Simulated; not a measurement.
# ZrClF3 at 3 levels of theory: results, times and hardware

ZrClF3 has 5 atoms, and is taken here with a charge of +1 and with spin multiplicity 2. A run at the PBE0-D4/def2-TZVP level (170 basis functions) finished in 9.5 s, on 4 threads of an Arm Neoverse V1, building on an earlier run. Every run below took under a minute.

Neighbour distances: Zr–Cl 2.35 Å, Zr–F 1.90 Å. Single points, run with an electronic-structure code. Settings: def2-TZVP (170 functions); unrestricted; no search from other starts; core potential; started from an earlier run. Each run used 4 threads of an Arm Neoverse V1.
- PBE-D4: 7.5 s; energy −806.38358 hartree
- r²SCAN-D4: 18 s; energy −806.70048 hartree
- PBE0-D4: 9.5 s; energy −806.36788 hartree

No ratio to PBE-D4 is drawn for r²SCAN-D4 or PBE0-D4, because of a start from an earlier run.

The PBE0-D4 run was launched with `dft run in.yaml --threads 4 --pin off --events-out ev --progress --plain --max-ram 3916MiB`.

Each time is the wall time of a single run on a host shared with other jobs, which makes it rough. The program was a development build of December 2026, and later builds may differ in speed. Results belong to these settings; their convergence is not shown here.
